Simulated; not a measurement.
# LaIn31O48 at 2 levels of theory: results, times and hardware

The system is a supercell of composition LaIn31O48. A run at the HSE06 level (80 atoms, 1×1×1 shifted k mesh) took 44 s, on one NVIDIA GB300 GPU and 8 threads of an Arm Neoverse V2.

Cell: 80 atoms, edges of 10.161 Å, angles of 90°, 13.12 Å³ per atom. Single point with forces, populations and analysis of states, computed with an electronic-structure code. Settings: plane waves to 420 eV with PAW; a 1×1×1 shifted k mesh; no spin polarisation; symmetry off. HSE06 took 44 s on one NVIDIA GB300 GPU and 8 threads of an Arm Neoverse V2. Result: gap 3.74 eV, largest force 0.084 eV/Å.

Starting cell: 80 atoms, edges of 10.161 Å, angles of 90°, 13.12 Å³ per atom. Its atoms' positions may differ from those above. Relaxation of the atoms, computed with an electronic-structure code. Further output: populations. Settings: plane waves to 420 eV with PAW; a 1×1×1 shifted k mesh; no spin polarisation; symmetry off. PBEsol took 5.4 s on one NVIDIA GB200 GPU and 8 threads of an Arm Neoverse V2. Result: gap 2.19 eV.

The HSE06 run was launched with `dft run in.yaml --threads 8 --pin off --max-ram 118750MiB --runs-dir r --events-out ev --progress --plain --backend cuda --devices 0,`.

Times are wall-clock times, each measured once on a host shared with other jobs, which makes it rough. Other jobs may have used the GPU too. The times of the program are those of a development build of December 2026. Gaps lie between the cell's highest filled and lowest empty level on the k mesh. Results belong to these settings; their convergence is not shown here.
